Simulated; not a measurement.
# Timings for C5H6Br2: HF and r²SCAN

C5H6Br2 (SMILES BrC1CC2C(Br)C12) has 13 atoms, and is taken here as neutral and with spin multiplicity 1. A run at the r²SCAN-D4/def2-SVP level (164 basis functions) took 3.3 s, on 4 threads of an Arm Neoverse V1. Every run below took under ten seconds.

Neighbour distances: C–Br 1.93 to 1.95 Å, C–C 1.49 to 1.54 Å, C–H 1.08 to 1.09 Å. Single points, computed with an electronic-structure code. Hardware for each run: 4 threads of an Arm Neoverse V1.
- r²SCAN-D4 (def2-SVP, 164 functions; no search from other starts): 3.3 s; energy −5341.50076 hartree
- HF (STO-3G, 67 functions): 0.38 s; energy −5279.80912 hartree

No cost ratio is given, since the runs differ in settings.

The r²SCAN-D4/def2-SVP run was launched with `dft run input.yaml --threads 4 --pin off --max-ram 7830MiB --events-out events.jsonl --progress --plain --runs-dir runs`.

Each time is the wall time of a single run on a host shared with other jobs, which makes it rough. The times of the program are those of a development build of December 2026. Unless noted, its times include a search for a lower state from other starts. The results hold for the settings shown, and need not be converged.
